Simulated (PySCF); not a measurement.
The cost of calculations on C5H6F4O

C5H6F4O (SMILES COC(F)C=CC(F)(F)F) has 16 atoms, and is taken here as neutral and with spin multiplicity 1. An NMR calculation at the PBE0/def2-SVP level (170 basis functions) finished in 23 s in PySCF, on 1 thread of an Arm Neoverse V1. Every run below took under a minute.

Neighbour distances: C–F 1.34 to 1.39 Å, C–O 1.37 to 1.42 Å, C–C 1.32 to 1.50 Å, C–H 1.08 to 1.11 Å. NMR calculations, computed with PySCF 2.14.0 (with in-house routines). Settings: density fitting. Each one ran with 1 thread of an Arm Neoverse V1.

Method  Basis                     Mean C shielding (ppm)  Mean H shielding (ppm)  HOMO–LUMO gap (eV)  Wall time  Notes
KT2     cc-pVDZ (170 functions)   88.9                    26.62                   4.81                26 s       continuum solvent, water; also field gradients and a triplet excitation
PBE0    def2-SVP (170 functions)  84.2                    26.95                   7.26                23 s

No cost ratio is given, since the runs differ in settings.

Each time is the wall time of a single run on a shared host, where other jobs can slow it. The results hold for the settings shown, and need not be converged.
